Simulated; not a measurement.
# How long does PBE0 take for Si20H30?

Si20H30 has 50 atoms, and is taken here with a charge of +1 and with spin multiplicity 2. A run at the PBE0-D4/def2-SVP level (510 basis functions) needed 47 s, on one NVIDIA H100 GPU and 2 threads of an AMD EPYC 7R13 (Zen 3). Every run below took under a minute.

Neighbour distances: Si–Si 2.34 to 2.36 Å, Si–H 1.51 Å. Single points, run with an electronic-structure code. Settings: def2-SVP (510 functions); unrestricted; no search from other starts; density fitting. Each one ran with one NVIDIA H100 GPU and 2 threads of an AMD EPYC 7R13 (Zen 3).
- PBE-D4 (started from an earlier run): 25 s; energy −5803.07237 hartree
- PBE0-D4: 47 s; energy −5803.65511 hartree
- r²SCANh-D4 (started from an earlier run): 27 s; energy −5805.48266 hartree

No ratio to PBE-D4 is drawn for PBE0-D4 or r²SCANh-D4, because of different settings or a start from an earlier run.

The PBE0-D4 run was launched with `dft run in.yaml --threads 2 --pin off --events-out ev --progress --plain --max-ram 32768MiB --backend cuda --devices 0, --max-vram 18GiB`.

Times are wall-clock times, each measured once on a host shared with other jobs, which makes it rough. Other jobs may have used the GPU too. The times of the program are those of a development build of December 2026. The results hold for the settings shown, and need not be converged.
